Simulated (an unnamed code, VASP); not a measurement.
# B26GeN27: results and run times by method

The system is a supercell of composition B26GeN27 with a charge of +1 per cell. A run at the HSE06 level (54 atoms, 1×1×1 shifted k mesh) finished in 9.4 s in the unnamed code, on one NVIDIA H100 GPU and 4 threads of an AMD EPYC 7R13 (Zen 3).

Cell: 54 atoms, edges of 7.649 Å, angles of 60°, 5.86 Å³ per atom. Single points with forces, populations and analysis of states, run with the unnamed code. Settings: a 1×1×1 shifted k mesh; no spin polarisation; symmetry off. Hardware for each run: one NVIDIA H100 GPU and 4 threads of an AMD EPYC 7R13 (Zen 3).

| Method | Basis | Gap (eV) | Largest force (eV/Å) | Wall time |
| --- | --- | --- | --- | --- |
| r²SCAN | PAW, 500 eV | 6.20 | 0.369 | 5.6 s |
| HSE06 | PAW, 420 eV | 7.13 | 0.280 | 9.4 s |

No ratio is drawn from the two times, since the runs differ in settings.

Another structure of this composition: 54 atoms, edges of 7.669 Å, angles of 60°, 5.91 Å³ per atom. Single point with forces, stress and fields on a grid, run with VASP 6.6.1. Settings: plane waves to 520 eV with PAW (B, Ge_d, N); a 3×3×3 k mesh; no spin polarisation; PBE. Result: largest force 0.094 eV/Å.

The HSE06 run was launched with `dft run in.yaml --threads 4 --pin off --max-ram 61750MiB --runs-dir r --events-out ev --progress --plain --backend cuda --devices 0, --max-vram 37GiB`.

Times are wall-clock times, each measured once on a shared host, where other jobs can slow it. Other jobs may have used the GPU too. The unnamed code was a development build of December 2026, and later builds may differ in speed. Gaps lie between the cell's highest filled and lowest empty level on the k mesh. The 1×1×1 mesh is coarse, and a denser one would cost more. The results hold for the settings shown, and need not be converged.
